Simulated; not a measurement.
# The cost of calculations on C4H6AlFO2

C4H6AlFO2 (SMILES [F][AlH-]1[O]C=CCC=[O+]1) has 14 atoms, and is taken here as neutral and with spin multiplicity 1. A run at the CCSD(T)/def2-SVP level (146 basis functions) took 42 s, on 4 threads of an Arm Neoverse V1. Every run below took under a minute.

Neighbour distances include: Al–F 1.68 Å, Al–O 1.80 to 1.90 Å, C–O 1.25 to 1.30 Å, C–C 1.37 to 1.52 Å. Single points, computed with an electronic-structure code. Each run used 4 threads of an Arm Neoverse V1.
- MP2 (def2-TZVPP, 343 functions; 12 frozen orbitals): 11 s; energy −647.79276 hartree, correlation energy −1.43402 hartree
- CCSD(T) (def2-SVP, 146 functions; 12 frozen orbitals): 42 s; energy −647.01522 hartree, correlation energy −1.22302 hartree

No ratio is drawn from the two times, since the runs differ in settings.

The CCSD(T)/def2-SVP run was launched with `dft run input.yaml --threads 4 --pin off --max-ram 7830MiB --events-out events.jsonl --progress --plain --runs-dir runs`.

Times are wall-clock times, each measured once on a shared host, where other jobs can slow it. The program was a development build of December 2026, and later builds may differ in speed. Unless noted, its times include a search for a lower state from other starts. The results hold for the settings shown, and need not be converged.
